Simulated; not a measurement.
# Timings for ZrH2OCl3F: BLYP and B3LYP

ZrH2OCl3F has 8 atoms, and is taken here as neutral and with spin multiplicity 1. A geometry optimisation at the B3LYP/def2-SVP level (123 basis functions) needed 41 s, on 4 threads of an Intel Xeon Platinum 8259CL (Cascade Lake). Every run below took under a minute.

Neighbour distances at the start: Zr–Cl 2.34 to 2.35 Å, Zr–F 1.95 Å, O–H 0.97 to 0.99 Å. No bond of normal length joins ZrCl3F and H2O, which come within 2.12 Å. Geometry optimisation, run with an electronic-structure code. Settings: def2-SVP (123 functions); core potential. B3LYP took 41 s on 4 threads of an Intel Xeon Platinum 8259CL (Cascade Lake). Result: energy −1603.76561 hartree, dipole 5.20 D.

Neighbour distances at the start: Zr–Cl 2.35 to 2.48 Å, Zr–F 1.90 Å, O–H 0.98 to 0.99 Å. No bond of normal length joins ZrCl3F and H2O, which come within 2.57 Å. Geometry optimisation, run with an electronic-structure code. Settings: def2-SVP (123 functions); core potential. BLYP-D4 took 23 s on 4 threads of an Arm Neoverse V1. Result: energy −1603.66265 hartree, dipole 4.60 D.

The B3LYP run was launched with `dft run input.yaml --threads 4 --pin off --max-ram 5120MiB --backend cpu --events-out ev --progress --plain --runs-dir out`.

Times are wall-clock times, each measured once on a shared host, where other jobs can slow it. The program was a development build of December 2026, and later builds may differ in speed. Unless noted, its times include a search for a lower state from other starts. Results belong to these settings; their convergence is not shown here.
